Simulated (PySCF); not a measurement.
# C5H4Cl3N: results and run times by method

C5H4Cl3N (SMILES N#CC1CC1(Cl)C(Cl)Cl) has 13 atoms, and is taken here as neutral and with spin multiplicity 1. An NMR calculation at the PBE0/pcSseg-1 level (194 basis functions) finished in 27 s in PySCF, on 1 thread of an Intel Xeon Platinum 8488C (Sapphire Rapids). Every run below took under a minute.

Neighbour distances: C–Cl 1.76 to 1.78 Å, C–N 1.14 Å, C–C 1.42 to 1.52 Å, C–H 1.08 to 1.09 Å. NMR calculations, run with PySCF 2.14.0 (with in-house routines). Settings: density fitting.

| Method | Basis | Mean C shielding (ppm) | Mean H shielding (ppm) | HOMO–LUMO gap (eV) | Wall time | Hardware | Notes |
| --- | --- | --- | --- | --- | --- | --- | --- |
| B3LYP | MINI (61 functions) | 174.9 | 27.49 | 7.32 | 7.1 s | 1 thread, Arm Neoverse V1 | continuum solvent, acetonitrile; also field gradients |
| PBE0 | pcSseg-1 (194 functions) | 122.7 | 28.98 | 7.91 | 27 s | 1 thread, Intel Xeon Platinum 8488C (Sapphire Rapids) |  |
| mPW1PW91 | pcSseg-1 (194 functions) | 121.9 | 29.02 | 7.92 | 44 s | 1 thread, Arm Neoverse V1 |  |

No ratio to B3LYP/MINI is drawn for PBE0/pcSseg-1 or mPW1PW91/pcSseg-1, since the runs differ in hardware or settings.

Times are wall-clock times, each measured once on a shared host, where other jobs can slow it. Results belong to these settings; their convergence is not shown here.
